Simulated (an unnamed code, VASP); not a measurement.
# What PBE and r²SCAN cost for Si3Bi4O12

The system is a periodic cell of composition Si3Bi4O12. A run at the r²SCAN level (38 atoms, 3×3×3 k mesh) needed 1.9 min in the unnamed code, on 1 thread of an Intel Xeon Platinum 8259CL (Cascade Lake).

Cell: 38 atoms, space group I-43d, edges of 8.892 Å, angles of 109.5°, 14.24 Å³ per atom. Single points with forces, stress, populations and field gradients, run with the unnamed code. Settings: a 3×3×3 k mesh; no spin polarisation. Each one ran with 1 thread of an Intel Xeon Platinum 8259CL (Cascade Lake).

| Method | Basis | Gap (eV) | Pressure (GPa) | Largest force (eV/Å) | Wall time |
| --- | --- | --- | --- | --- | --- |
| PBE | PAW, 420 eV | 4.17 | 4.9 | 0.220 | 64 s |
| r²SCAN | PAW, 500 eV | 4.65 | 0.0 | 0.200 | 1.9 min |

No ratio is drawn from the two times, since the runs differ in settings.

Another cell: 38 atoms, space group I-43d, edges of 8.920 Å, angles of 109.5°, 14.38 Å³ per atom. Single point with forces, stress and field gradients, run with VASP 6.6.1. Settings: plane waves to 580 eV with PAW (Bi_d, O, Si); a 4×4×4 k mesh; no spin polarisation. r²SCAN result: gap 4.49 eV, pressure −1.8 GPa, largest force 0.290 eV/Å.

The r²SCAN (unnamed code) run was launched with `dft run input.yaml --threads 1 --pin off --max-ram 2560MiB --backend cpu --events-out ev --progress --plain --runs-dir out`.

Times are wall-clock times, each measured once on a shared host, where other jobs can slow it. The unnamed code was a development build of December 2026, and later builds may differ in speed. Gaps are read on the k mesh, which can miss the band edges. Results belong to these settings; their convergence is not shown here.
